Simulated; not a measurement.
# The cost of calculations on LiB31As32

The system is a supercell of composition LiB31As32 with a charge of +1 per cell. A run at the HSE06 level (64 atoms, 1×1×1 shifted k mesh) needed 56 s, on one NVIDIA GB300 GPU and 8 threads of an Arm Neoverse V2.

Cell: 64 atoms, edges of 9.536 Å, angles of 90°, 13.55 Å³ per atom. Single point with forces, populations and analysis of states, run with an electronic-structure code. Settings: plane waves to 420 eV with PAW; a 1×1×1 shifted k mesh; spin-polarised; symmetry off. HSE06 took 56 s on one NVIDIA GB300 GPU and 8 threads of an Arm Neoverse V2. Result: largest force 0.196 eV/Å.

At one k point in this cell, the results of HSE06 may be off.

Starting cell: 64 atoms, edges of 9.536 Å, angles of 90°, 13.55 Å³ per atom. Its atoms' positions may differ from those above. Relaxation of the atoms, computed with an electronic-structure code. Further output: populations. Settings: plane waves to 420 eV with PAW; a 1×1×1 shifted k mesh; spin-polarised; symmetry off. PBEsol took 9.5 s on one NVIDIA GB300 GPU and 8 threads of an Arm Neoverse V2. Result: gap 0.12 eV, net moment 1.00 μB.

The HSE06 run was launched with `dft run in.yaml --threads 8 --pin off --max-ram 118750MiB --runs-dir r --events-out ev --progress --plain --backend cuda --devices 0,`.

Each time is the wall time of a single run on a shared host, where other jobs can slow it. Other jobs may have used the GPU too. The program was a development build of December 2026, and later builds may differ in speed. With spin, its times can include a search for a lower state. Gaps lie between the cell's highest filled and lowest empty level on the k mesh. Results belong to these settings; their convergence is not shown here.
